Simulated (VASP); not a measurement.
# The cost of calculations on Sr6Ti5CoO18

The system is a supercell of composition Sr6Ti5CoO18. A run at the HSE06 level (30 atoms, 2×2×2 k mesh) took 30 min in VASP, with 8 MPI ranks on an AMD EPYC 9R45 (Zen 5).

Cell: 30 atoms, edges of 11.710, 5.520 and 7.807 Å, angles of 90°, 90° and 45°, 11.89 Å³ per atom. Single points with forces, stress and populations, run with VASP 6.6.1. Settings: plane waves to 450 eV with PAW (Co, O, Sr_sv, Ti_sv); spin-polarised; symmetry off; total moment held. Hardware for each run: 8 MPI ranks on an AMD EPYC 9R45 (Zen 5).

| Method | k mesh | Largest force (eV/Å) | Net moment (μB) | Wall time | Notes |
| --- | --- | --- | --- | --- | --- |
| PBEsol | 2×4×2 | 0.140 | 1.00 | 8.0 min |  |
| HSE06 | 2×2×2 | 0.198 | 1.00 | 30 min | PRECFOCK = Fast; NKRED = 2 |

No cost ratio is given, since the runs differ in settings. The time of HSE06 includes a first step with PBE, which took 4.8 min.

Each step of the HSE06 run was launched with `mpirun -np 8 vasp_std > vasp.out`.

Times are wall-clock times, each measured once on a shared host, where other jobs can slow it. The 2×2×2 mesh is coarse, and a denser one would cost more. Results belong to these settings; their convergence is not shown here.
